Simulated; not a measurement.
# Y2Hf6O15 at 3 levels of theory: results, times and hardware

The system is a periodic cell of composition Y2Hf6O15. A relaxation of cell and atoms at the r²SCAN level (23 atoms, 2×4×4 k mesh) finished in 2.2 min, on 8 threads of an Intel Xeon 6975P-C (Granite Rapids). Every run below took under five minutes.

Starting cell: 23 atoms, space group Cmm2, edges of 10.064, 5.032 and 5.032 Å, angles of 90°, 11.08 Å³ per atom. Relaxations of cell and atoms, run with an electronic-structure code. Settings: a 2×4×4 k mesh; no spin polarisation.
- PBE (plane waves to 420 eV with PAW (an earlier set)): 2.3 min on 10 threads of an Intel Xeon at 2.3 GHz; relaxed volume 12.16 Å³/atom, gap 3.05 eV
- PBEsol (plane waves to 420 eV with PAW (an earlier set)): 2.0 min on 10 threads of an Intel Xeon at 2.3 GHz; relaxed volume 11.77 Å³/atom, gap 2.99 eV
- r²SCAN (plane waves to 500 eV with PAW (an earlier set)): 2.2 min on 8 threads of an Intel Xeon 6975P-C (Granite Rapids); relaxed volume 11.90 Å³/atom, gap 3.57 eV

No ratio to PBE is drawn for r²SCAN, since the runs differ in hardware and settings.

The r²SCAN run was launched with `dft run input.yaml --threads 8 --pin off --max-ram 24576MiB --backend cpu --events-out ev --progress --plain --runs-dir out`.

Times are wall-clock times, each measured once on a host shared with other jobs, which makes it rough. The program was a development build of December 2026, and later builds may differ in speed. Gaps are read on the k mesh, which can miss the band edges. Results belong to these settings; their convergence is not shown here.
